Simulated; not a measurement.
# Sr3RuO at 2 levels of theory: results, times and hardware

The system is a crystal of composition Sr3RuO. A run at the r²SCAN level (10 atoms, 8×8×2 k mesh) took 68 s, on 1 thread of an AMD EPYC 7R43 (Zen 3). Every run below took under five minutes.

Cell: 10 atoms, space group P4/nmm, edges of 3.706, 3.706 and 18.680 Å, angles of 90°, 25.65 Å³ per atom. Single points with forces and stress, run with an electronic-structure code. Settings: no spin polarisation. Each run used 1 thread of an AMD EPYC 7R43 (Zen 3).
- PBE (plane waves to 420 eV with PAW; 6×6×2 mesh): 15 s; no gap, pressure 0.0 GPa, largest force 0.081 eV/Å
- r²SCAN (plane waves to 500 eV with PAW; 8×8×2 mesh): 68 s; no gap, pressure −0.9 GPa, largest force 0.115 eV/Å

No ratio is drawn from the two times, since the runs differ in settings.

The r²SCAN run was launched with `dft run input.yaml --threads 1 --pin off --max-ram 2560MiB --backend cpu --events-out ev --progress --plain --runs-dir out`.

Each time is the wall time of a single run on a shared host, where other jobs can slow it. The times of the program are those of a development build of December 2026. The results hold for the settings shown, and need not be converged.
